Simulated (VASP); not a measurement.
# What PBE and r²SCAN cost for SnSi26C27

The system is a supercell of composition SnSi26C27. A run at the r²SCAN level (54 atoms, 3×3×3 k mesh) took 3.8 min in VASP, on one NVIDIA H100 GPU and 1 MPI rank on an AMD EPYC 7R13 (Zen 3).

Cell: 54 atoms, edges of 9.245 Å, angles of 60°, 10.35 Å³ per atom. Single points with forces and stress, run with VASP 6.6.1. Settings: a 3×3×3 k mesh; no spin polarisation.
- PBE (plane waves to 520 eV with PAW (C, Si, Sn_d)): 9.3 min with 1 MPI rank on an Intel Xeon 6975P-C (Granite Rapids); gap 1.46 eV, pressure 7.2 GPa, largest force 0.021 eV/Å
- r²SCAN (plane waves to 580 eV with PAW (C, Si, Sn_d); also field gradients): 3.8 min on one NVIDIA H100 GPU and 1 MPI rank on an AMD EPYC 7R13 (Zen 3); gap 1.82 eV, pressure 3.5 GPa, largest force 0.076 eV/Å

No ratio is drawn from the two times, since the runs differ in hardware and settings. The time of r²SCAN includes a first step with PBE, which took 57 s. A busy host probably lengthened the run of r²SCAN.

Each step of the r²SCAN run was launched with `mpirun -np 1 vasp_std > vasp.out`.

Each time is the wall time of a single run on a host shared with other jobs, which makes it rough. Other jobs may have used the GPU too. Gaps lie between the cell's highest filled and lowest empty level on the k mesh. The results hold for the settings shown, and need not be converged.
